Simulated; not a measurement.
# TiV3O8 at 2 levels of theory: results, times and hardware

The system is a crystal of composition TiV3O8. A run at the r²SCAN level (12 atoms, 8×8×8 k mesh) took 9.8 min, on 4 threads of an Intel Xeon at 2.5 GHz (Skylake/Cascade Lake).

Cell: 12 atoms, space group Cmmm, edges of 4.598, 4.598 and 5.749 Å, angles of 90°, 90° and 90.3°, 10.13 Å³ per atom. Single points with forces, stress, bands on a path, DOS, populations and fields on a grid, computed with an electronic-structure code. Settings: an 8×8×8 k mesh; spin-polarised. Each one ran with 4 threads of an Intel Xeon at 2.5 GHz (Skylake/Cascade Lake).

| Method | Basis | Gap (eV) | Pressure (GPa) | Largest force (eV/Å) | Net moment (μB) | Wall time | Notes |
| --- | --- | --- | --- | --- | --- | --- | --- |
| PBE | PAW, 420 eV | none | 0.0 | 0.003 | 3.00 | 2.6 min | started from an earlier run |
| r²SCAN | PAW, 500 eV | none | −5.4 | 0.086 | 3.00 | 9.8 min |  |

No ratio is drawn from the two times, since the runs differ in settings.

The r²SCAN run was launched with `dft run input.yaml --threads 4 --pin off --max-ram 8192MiB --backend cpu --events-out ev --progress --plain --runs-dir out`.

Each time is the wall time of a single run on a shared host, where other jobs can slow it. The program was a development build of December 2026, and later builds may differ in speed. With spin, its times can include a search for a lower state. Some runs may not have reached the lowest state. The results hold for the settings shown, and need not be converged.
